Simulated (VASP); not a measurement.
# Be7ZnTe7Se at 2 levels of theory: results, times and hardware

The system is an interface cell of composition Be7ZnTe7Se. A run at the HSE06 level (16 atoms, 4×4×1 k mesh) needed 24 min in VASP, on one NVIDIA H100 GPU and 4 MPI ranks on an AMD EPYC 7R13 (Zen 3).

Cell: 16 atoms, edges of 3.963, 3.963 and 22.443 Å, angles of 90°. Single points with forces and stress, run with VASP 6.6.1. Settings: plane waves to 520 eV with PAW (Be, Se, Te, Zn); no spin polarisation.
- PBEsol (6×6×1 mesh): 3.9 min with 1 MPI rank on an AMD EPYC (Zen 5); gap 1.73 eV, largest force 0.012 eV/Å
- HSE06 (4×4×1 mesh; PRECFOCK = Fast): 24 min on one NVIDIA H100 GPU and 4 MPI ranks on an AMD EPYC 7R13 (Zen 3); gap 2.54 eV, largest force 0.164 eV/Å

No ratio is drawn from the two times, since the runs differ in hardware and settings. The time of HSE06 includes a first step with PBE, which took 67 s. A busy host probably lengthened the run of HSE06.

Each step of the HSE06 run was launched with `mpirun -np 4 vasp_std > vasp.out`.

Times are wall-clock times, each measured once on a host shared with other jobs, which makes it rough. Other jobs may have used the GPU too. Gaps lie between the cell's highest filled and lowest empty level on the k mesh. Results belong to these settings; their convergence is not shown here.
